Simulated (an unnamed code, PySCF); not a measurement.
# How long does PBE0 take for C3H6OS?

C3H6OS (SMILES COC1CS1) has 11 atoms, and is taken here as neutral and with spin multiplicity 1. A TDDFT calculation at the PBE0/def2-SVPD level (158 basis functions) needed 12 s in PySCF, on 1 thread of an Intel Xeon 6975P-C (Granite Rapids). Every run below took under a minute.

Neighbour distances: C–S 1.80 to 1.83 Å, C–O 1.36 to 1.41 Å, C–C 1.48 Å, C–H 1.08 to 1.10 Å. TDDFT calculations with polarisability, run with PySCF 2.14.0 (with in-house routines). Settings: density fitting. Each run used 1 thread of an Intel Xeon 6975P-C (Granite Rapids).

| Method | Basis | Lowest singlet excitation (eV) | HOMO–LUMO gap (eV) | Wall time | Notes |
| --- | --- | --- | --- | --- | --- |
| PBE | 6-311G** (134 functions) | 4.88 | 4.70 | 9.3 s | 6 singlets and 2 triplets; Tamm–Dancoff |
| PBE0 | def2-SVPD (158 functions) | 5.01 | 6.75 | 12 s | 6 singlets and 2 triplets; also fields on a grid |

No ratio is drawn from the two times, since the runs differ in settings.

Neighbour distances: C–S 1.80 to 1.83 Å, C–O 1.36 to 1.41 Å, C–C 1.48 Å, C–H 1.08 to 1.10 Å. Single point, run with the unnamed code. Settings: def2-SVP (104 functions); no search from other starts; r²SCAN-D4 on 2 threads of an Intel Xeon at 2.7 GHz. Result: energy −590.89908 hartree.

The r²SCAN-D4/def2-SVP run was launched with `dft run input.yaml --threads 2 --pin off --max-ram 4350MiB --events-out events.jsonl --progress --plain --runs-dir runs`.

Each time is the wall time of a single run on a shared host, where other jobs can slow it. The results hold for the settings shown, and need not be converged.
